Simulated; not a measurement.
# AlH2OI at 11 levels of theory: results, times and hardware

AlH2OI (SMILES [OH][AlH][I]) has 5 atoms, and is taken here as neutral and with spin multiplicity 1. A run at the CCSD(T)/def2-TZVPP level (151 basis functions) needed 17 s, on 2 threads of an Intel Xeon Platinum 8375C (Ice Lake). Every run below took under a minute.

Neighbour distances: Al–I 2.47 Å, Al–O 1.69 Å, Al–H 1.57 Å, O–H 0.96 Å. Single points, computed with an electronic-structure code. Settings: core potential. Hardware for each run: 2 threads of an Intel Xeon Platinum 8375C (Ice Lake).

| Method | Basis | Energy (hartree) | Correlation energy (hartree) | HOMO–LUMO gap (eV) | Dipole (D) | Wall time | Notes |
| --- | --- | --- | --- | --- | --- | --- | --- |
| BLYP-D4 | def2-TZVPP (151 functions) | −616.66410 | – | 4.83 | – | 1.1 s |  |
| revPBE-D4 | def2-TZVPP (151 functions) | −616.68902 | – | 4.94 | – | 1.1 s |  |
| B97M-V | def2-TZVPP (151 functions) | −616.62491 | – | 5.37 | – | 4.1 s |  |
| r²SCAN-D4 | def2-TZVPP (151 functions) | −616.77559 | – | 5.51 | 0.76 | 2.7 s | also forces |
| CAM-B3LYP-D4 | def2-TZVPP (151 functions) | −616.71134 | – | 8.95 | – | 1.8 s |  |
| HSE06-D4 | def2-TZVPP (151 functions) | −616.53001 | – | 6.02 | – | 1.7 s |  |
| PBE0-D4 | def2-TZVPP (151 functions) | −616.54117 | – | 6.78 | – | 1.6 s |  |
| PBE-QIDH | def2-TZVPP (151 functions) | −616.29102 | – | – | – | 2.7 s | 10 frozen orbitals |
| MP2 | def2-QZVPP (269 functions) | −615.79658 | −1.01158 | – | – | 6.0 s | 10 frozen orbitals |
| RPA@PBE | def2-TZVPP (151 functions) | −615.86190 | −1.12496 | – | – | 3.2 s | 10 frozen orbitals |
| CCSD(T) | def2-TZVPP (151 functions) | −615.58959 | −0.81662 | – | – | 17 s | 10 frozen orbitals |

At the same numerical settings on the same kind of machine, PBE-QIDH/def2-TZVPP took about 2.4 times as long as BLYP-D4/def2-TZVPP, RPA@PBE/def2-TZVPP about 2.8 times and CCSD(T)/def2-TZVPP about 15 times. No ratio to BLYP-D4/def2-TZVPP is drawn for r²SCAN-D4/def2-TZVPP or MP2/def2-QZVPP, since the runs differ in settings.

The CCSD(T)/def2-TZVPP run was launched with `dft run in.yaml --threads 2 --pin off --events-out ev --progress --plain --max-ram 4352MiB`.

Each time is the wall time of a single run on a host shared with other jobs, which makes it rough. The program was a development build of December 2026, and later builds may differ in speed. Unless noted, its times include a search for a lower state from other starts. The results hold for the settings shown, and need not be converged.
